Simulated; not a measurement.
# BN3H4 at 3 levels of theory: results, times and hardware

BN3H4 (SMILES NB1NN1) has 8 atoms, and is taken here as neutral and with spin multiplicity 1. A run at the CCSD(T)/def2-TZVP level (148 basis functions) took 63 s, on 1 thread of an Intel Xeon at 2.5 GHz (Skylake/Cascade Lake). Every run below took under five minutes.

Neighbour distances: N–N 1.61 Å, B–N 1.39 to 1.44 Å, N–H 1.02 to 1.03 Å. Single points, computed with an electronic-structure code. Each one ran with 1 thread of an Intel Xeon at 2.5 GHz (Skylake/Cascade Lake).

| Method | Basis | Energy (hartree) | Correlation energy (hartree) | HOMO–LUMO gap (eV) | Dipole (D) | Wall time | Notes |
| --- | --- | --- | --- | --- | --- | --- | --- |
| PBE0 | def2-TZVPD (184 functions) | −191.37393 | – | 7.02 | 2.70 | 13 s | also forces |
| CCSD(T) | def2-TZVP (148 functions) | −191.19949 | −0.76505 | – | – | 63 s | 4 frozen orbitals |

No ratio is drawn from the two times, since the runs differ in settings.

Another geometry was used too. Neighbour distances: N–N 1.51 Å, B–N 1.38 to 1.42 Å, N–H 1.00 to 1.01 Å. Single point, run with an electronic-structure code. Settings: def2-SVP (76 functions); no search from other starts. r²SCAN-D4 took 4.2 s on 1 thread of an Intel Xeon at 2.5 GHz (Skylake/Cascade Lake). Result: energy −191.26366 hartree, HOMO–LUMO gap 6.41 eV.

The CCSD(T)/def2-TZVP run was launched with `dft run input.yaml --threads 1 --pin off --max-ram 2610MiB --events-out events.jsonl --progress --plain --runs-dir runs`.

Each time is the wall time of a single run on a host shared with other jobs, which makes it rough. The program was a development build of December 2026, and later builds may differ in speed. Unless noted, its times include a search for a lower state from other starts. The results hold for the settings shown, and need not be converged.
